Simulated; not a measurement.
What BLYP and CCSD(T) cost for CH4O3S

CH4O3S (SMILES OC(O)(O)S) has 9 atoms, and is taken here as neutral and with spin multiplicity 1. A run at the CCSD(T)/def2-TZVPP level (222 basis functions) needed 1.7 min, on 4 threads of an Arm Neoverse V1. Every run below took under five minutes.

Neighbour distances: C–S 1.84 Å, C–O 1.37 to 1.39 Å, S–H 1.34 Å, O–H 0.96 to 0.97 Å. Single points, computed with an electronic-structure code. Each run used 4 threads of an Arm Neoverse V1.

Method     Basis                        Energy (hartree)  Correlation energy (hartree)  HOMO–LUMO gap (eV)  Dipole (D)  Wall time  Notes
BLYP-D4    def2-TZVPP (222 functions)   −664.46929        –                             5.11                –           1.6 s
revPBE-D4  def2-TZVPP (222 functions)   −664.37595        –                             5.23                –           1.6 s
B97M-V     def2-TZVPP (222 functions)   −664.33899        –                             5.84                –           6.0 s
r²SCAN-D4  def2-TZVPP (222 functions)   −664.35647        –                             5.79                0.82        3.7 s      also forces
HF         aug-pcseg-2 (326 functions)  −662.43490        –                             –                   –           2.2 s
HSE06-D4   def2-TZVPP (222 functions)   −664.07674        –                             6.72                –           2.5 s
PBE0-D4    def2-TZVPP (222 functions)   −664.09637        –                             7.51                –           2.3 s
ωB97X-V    def2-TZVPP (222 functions)   −664.36454        –                             12.07               –           6.0 s
B2PLYP     def2-TZVPP (222 functions)   −664.20498        –                             –                   –           4.2 s      9 frozen orbitals
MP2        def2-QZVPP (418 functions)   −663.61774        −1.14824                      –                   –           16 s       9 frozen orbitals
RPA@PBE    def2-TZVPP (222 functions)   −664.02977        −1.64586                      –                   –           4.5 s      9 frozen orbitals
CCSD(T)    def2-TZVPP (222 functions)   −663.57617        −1.13002                      –                   –           1.7 min    9 frozen orbitals

With matching settings and hardware, B2PLYP/def2-TZVPP took about 2.6 times as long as BLYP-D4/def2-TZVPP, RPA@PBE/def2-TZVPP about 2.8 times and CCSD(T)/def2-TZVPP about 65 times. No ratio to BLYP-D4/def2-TZVPP is drawn for r²SCAN-D4/def2-TZVPP or MP2/def2-QZVPP, since the runs differ in settings.

The CCSD(T)/def2-TZVPP run was launched with:
    dft run in.yaml --threads 4 --pin off --events-out ev --progress --plain --max-ram 10444MiB

Each time is the wall time of a single run on a host shared with other jobs, which makes it rough. The program was a development build of December 2026, and later builds may differ in speed. Unless noted, its times include a search for a lower state from other starts. The results hold for the settings shown, and need not be converged.
